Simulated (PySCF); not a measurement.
# How long does PBE0 take for C6H13AlOS?

C6H13AlOS (SMILES CC(=S)C1CCC[O+]1[AlH3-]) has 22 atoms, and is taken here as neutral and with spin multiplicity 1. An NMR calculation at the PBE0/pcSseg-1 level (232 basis functions) took 53 s in PySCF, on 1 thread of an Arm Neoverse V1.

Neighbour distances include: C–S 1.63 Å, Al–O 1.99 Å, C–O 1.45 Å, C–C 1.49 to 1.52 Å. NMR calculations, computed with PySCF 2.14.0 (with in-house routines). Settings: pcSseg-1 (232 functions); density fitting. Each run used 1 thread of an Arm Neoverse V1.

| Method | Mean C shielding (ppm) | Mean H shielding (ppm) | HOMO–LUMO gap (eV) | Wall time | Notes |
| --- | --- | --- | --- | --- | --- |
| PBE0 | 90.7 | 27.77 | 4.46 | 53 s | continuum solvent, water |
| WP04 | 78.8 | 28.38 | 3.33 | 53 s |  |

No cost ratio is given, since the runs differ in settings.

Each time is the wall time of a single run on a shared host, where other jobs can slow it. Results belong to these settings; their convergence is not shown here.
